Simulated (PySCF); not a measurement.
# What B3LYP and PBE0 cost for C2BFO4

C2BFO4 has 8 atoms, and is taken here with a charge of +1 and with spin multiplicity 2. A run at the PBE0-D3(BJ)/6-311+G** level (176 basis functions) took 11 s in PySCF, on 1 thread of an Arm Neoverse V2. Every run below took under a minute.

Neighbour distances: C–O 1.16 to 1.30 Å, B–F 1.27 Å, B–O 1.40 Å, C–C 1.83 Å. Single points, run with PySCF 2.14.0 (with in-house routines). Settings: unrestricted; density fitting. Each run used 1 thread of an Arm Neoverse V2.

| Method | Basis | Energy (hartree) | Wall time |
| --- | --- | --- | --- |
| B3LYP-D3(BJ) | ma-def2-SVP (144 functions) | −501.20552 | 9.2 s |
| PBE0-D3(BJ) | 6-311+G** (176 functions) | −501.17593 | 11 s |

No ratio is drawn from the two times, since the runs differ in settings.

Each time is the wall time of a single run on a host shared with other jobs, which makes it rough. Results belong to these settings; their convergence is not shown here.
